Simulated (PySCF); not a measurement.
# How long does B3LYP take for C4H8ClFSi?

C4H8ClFSi (SMILES FC1CC(Cl)C[SiH2]1) has 15 atoms, and is taken here as neutral and with spin multiplicity 1. A run at the B3LYP/def2-TZVP level (277 basis functions) finished in 29 s in PySCF, on 1 thread of an Intel Xeon. Every run below took under a minute.

Neighbour distances include: C–Cl 1.81 Å, Si–C 1.90 to 1.93 Å, C–F 1.38 Å, C–C 1.52 to 1.53 Å. Single points, computed with PySCF 2.14.0 (with in-house routines). Settings: density fitting. Hardware for each run: 1 thread of an Intel Xeon.
- TPSS (pcseg-1, 146 functions): 23 s; energy −1006.77253 hartree, HOMO–LUMO gap 6.38 eV, dipole 1.81 D
- B3LYP (def2-TZVP, 277 functions; continuum solvent, chloroform): 29 s; energy −1006.93850 hartree, HOMO–LUMO gap 7.96 eV, dipole 2.31 D

No ratio is drawn from the two times, since the runs differ in settings.

Each time is the wall time of a single run on a shared host, where other jobs can slow it. Results belong to these settings; their convergence is not shown here.
